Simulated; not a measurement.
# What PBE and r²SCAN cost for MnAu2Zn

The system is a crystal of composition MnAu2Zn. A relaxation of cell and atoms at the r²SCAN level (4 atoms, 12×12×12 k mesh) took 3.8 min, on 1 thread of an Arm Neoverse V1. Every run below took under five minutes.

Starting cell: 4 atoms, space group Fm-3m, edges of 4.491 Å, angles of 60°, 16.01 Å³ per atom. Relaxations of cell and atoms, computed with an electronic-structure code. Further output: populations. Settings: a 12×12×12 k mesh; spin-polarised.

| Method | Basis | Relaxed volume (Å³/atom) | Gap (eV) | Net moment (μB) | Wall time | Hardware |
| --- | --- | --- | --- | --- | --- | --- |
| PBE | PAW, 420 eV | 16.29 | none | 4.06 | 61 s | 1 thread, Intel Xeon 6975P-C (Granite Rapids) |
| r²SCAN | PAW, 500 eV | 16.04 | none | 4.30 | 3.8 min | 1 thread, Arm Neoverse V1 |

No ratio is drawn from the two times, since the runs differ in hardware and settings.

The r²SCAN run was launched with `dft run input.yaml --threads 1 --pin off --max-ram 2560MiB --backend cpu --events-out ev --progress --plain --runs-dir out`.

Times are wall-clock times, each measured once on a shared host, where other jobs can slow it. The times of the program are those of a development build of December 2026. With spin, its times can include a search for a lower state. Some runs may not have reached the lowest state. The results hold for the settings shown, and need not be converged.
